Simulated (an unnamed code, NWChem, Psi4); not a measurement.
Timings for ICl2: PBE, CCSD(T) and more

ICl2 has 3 atoms, and is taken here with a charge of −1 and with spin multiplicity 1. A run at the CCSD(T)/def2-TZVPPD level (161 basis functions) needed 15 s in the unnamed code, on 2 threads of an Arm Neoverse V2, building on an earlier run.

Neighbour distances: I–Cl 2.58 Å. Single points, run with the unnamed code. Settings: no search from other starts. Hardware for each run: 2 threads of an Arm Neoverse V2.

Method     Basis                        Energy (hartree)  Correlation energy (hartree)  HOMO–LUMO gap (eV)  Wall time  Notes
LDA        def2-TZVPD (151 functions)   −1214.88945       –                             2.71                0.85 s     core potential; started from an earlier run
PBE-D4     def2-TZVPD (151 functions)   −1217.89357       –                             2.79                1.5 s      core potential; started from an earlier run
B97M-V     def2-TZVPD (151 functions)   −1218.01595       –                             3.37                6.0 s      core potential; started from an earlier run
r²SCAN-D4  def2-TZVPD (151 functions)   −1218.32708       –                             3.15                3.7 s      core potential; started from an earlier run
HF         STO-3G (45 functions)        −7759.81892       –                             10.67               0.20 s
B3LYP-D4   def2-TZVPD (151 functions)   −1218.40500       –                             4.28                2.5 s      core potential; started from an earlier run
HSE06-D4   def2-TZVPD (151 functions)   −1217.96575       –                             3.96                2.5 s      core potential; started from an earlier run
LC-ωPBE    def2-TZVPD (151 functions)   −1218.04658       –                             9.23                1.9 s      core potential; started from an earlier run
MP2        def2-TZVPD (151 functions)   −1216.67871       −0.89710                      –                   1.8 s      14 frozen orbitals; core potential; started from an earlier run
RPA@PBE    def2-TZVPD (151 functions)   −1217.01321       −1.27235                      –                   3.6 s      14 frozen orbitals; core potential; started from an earlier run
CCSD(T)    def2-TZVPPD (161 functions)  −1216.71635       −0.93470                      –                   15 s       14 frozen orbitals; core potential; started from an earlier run

No ratio to PBE-D4/def2-TZVPD is drawn for the higher levels, because of different settings or a start from an earlier run.

Another geometry was used too. Neighbour distances: I–Cl 2.60 Å. Single points, computed with Psi4 1.11. Settings: def2-SVPD (89 functions); core potential.

Method   Energy (hartree)  Correlation energy (hartree)  HOMO–LUMO gap (eV)  Hardware                                       Notes
BLYP     −1217.90450       –                             2.60                1 thread, AMD EPYC 7R43 (Zen 3)
TPSS     −1217.89806       –                             2.80                1 thread, AMD EPYC 7R43 (Zen 3)
ωB97M-V  −1217.89910       –                             8.48                1 thread, Intel Xeon 6975P-C (Granite Rapids)
B2PLYP   −1217.39254       –                             –                   1 thread, Intel Xeon 6975P-C (Granite Rapids)  14 frozen orbitals; density fitting for correlation
MP2      −1215.91531       −0.43897                      –                   1 thread, Intel Xeon at 2.6 GHz (Ice Lake)     14 frozen orbitals; density fitting; density fitting for correlation
CCSD(T)  −1215.95872       −0.48227                      –                   1 thread, AMD EPYC 7R43 (Zen 3)                14 frozen orbitals

The geometry is the same as just above. Single points, run with NWChem 7.3.0. Each run used 1 thread of an AMD EPYC 9R14 (Zen 4).

Method   Basis                      Energy (hartree)  Correlation energy (hartree)  HOMO–LUMO gap (eV)  Notes
BLYP     def2-TZVP (124 functions)  −1218.21096       –                             2.76                core potential; also forces
HF       def2-SVP (62 functions)    −1215.44062       –                             11.12               core potential; also forces
PBE0     def2-SVP (62 functions)    −1217.63205       –                             4.81                core potential; also forces
MP2      STO-3G (45 functions)      −7759.83958       −0.02100                      –                   28 frozen orbitals; also forces
CCSD(T)  3-21G (57 functions)       −7802.15422       −0.14402                      –                   28 frozen orbitals

No ratio to BLYP/def2-TZVP is drawn for PBE0/def2-SVP, MP2/STO-3G or CCSD(T)/3-21G, since the runs differ in settings.

The CCSD(T)/def2-TZVPPD run was launched with:
    dft run in.yaml --threads 2 --pin off --events-out ev --progress --plain --max-ram 4352MiB

Times are wall-clock times, each measured once on a shared host, where other jobs can slow it. The unnamed code was a development build of December 2026, and later builds may differ in speed. Results belong to these settings; their convergence is not shown here.
